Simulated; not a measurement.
# What r²SCAN and CCSD(T) cost for C6H5ClO2

C6H5ClO2 (SMILES O=C1C(Cl)=CC1C=CO) has 14 atoms, and is taken here as neutral and with spin multiplicity 1. A run at the CCSD(T)/def2-SVP level (155 basis functions) needed 2.5 min, on 2 threads of an Intel Xeon at 2.5 GHz (Skylake/Cascade Lake).

Neighbour distances include: C–Cl 1.71 Å, C–O 1.20 to 1.34 Å, C–C 1.35 to 1.56 Å, O–H 0.98 Å. Single points, computed with an electronic-structure code. Hardware for each run: 2 threads of an Intel Xeon at 2.5 GHz (Skylake/Cascade Lake).

| Method | Basis | Energy (hartree) | Correlation energy (hartree) | Wall time | Notes |
| --- | --- | --- | --- | --- | --- |
| MP2 | def2-TZVPP (360 functions) | −841.01399 | −1.59263 | 63 s | 13 frozen orbitals |
| CCSD(T) | def2-SVP (155 functions) | −840.19984 | −1.37776 | 2.5 min | 13 frozen orbitals |

No ratio is drawn from the two times, since the runs differ in settings.

Another geometry was used too. Neighbour distances include: C–Cl 1.70 Å, C–O 1.20 to 1.34 Å, C–C 1.33 to 1.55 Å, O–H 0.97 Å. Single point, run with an electronic-structure code. Settings: def2-SVP (155 functions); no search from other starts. r²SCAN-D4 took 6.3 s on 2 threads of an Intel Xeon at 2.5 GHz (Skylake/Cascade Lake). Result: energy −841.55263 hartree, HOMO–LUMO gap 2.62 eV.

The CCSD(T)/def2-SVP run was launched with `dft run input.yaml --threads 2 --pin off --max-ram 5220MiB --events-out events.jsonl --progress --plain --runs-dir runs`.

Times are wall-clock times, each measured once on a shared host, where other jobs can slow it. The program was a development build of December 2026, and later builds may differ in speed. Unless noted, its times include a search for a lower state from other starts. Results belong to these settings; their convergence is not shown here.
